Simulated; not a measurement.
# The cost of calculations on CH6AlMgN

CH6AlMgN has 10 atoms, and is taken here as neutral and with spin multiplicity 1. A run at the r²SCAN-D4/def2-SVP level (94 basis functions) took 2.0 s, on 2 threads of an Arm Neoverse V1.

Neighbour distances include: Mg–Al 2.49 Å, Al–N 1.80 Å, Al–C 2.02 Å, Al–H 1.60 Å. Single points, run with an electronic-structure code. Each one ran with 2 threads of an Arm Neoverse V1.
- r²SCAN-D4 (def2-SVP, 94 functions; no search from other starts): 2.0 s; energy −538.64091 hartree
- HF (STO-3G, 34 functions): 0.14 s; energy −530.72969 hartree

No ratio is drawn from the two times, since the runs differ in settings.

The r²SCAN-D4/def2-SVP run was launched with `dft run input.yaml --threads 2 --pin off --max-ram 4350MiB --events-out events.jsonl --progress --plain --runs-dir runs`.

Each time is the wall time of a single run on a host shared with other jobs, which makes it rough. The program was a development build of December 2026, and later builds may differ in speed. Unless noted, its times include a search for a lower state from other starts. The results hold for the settings shown, and need not be converged.
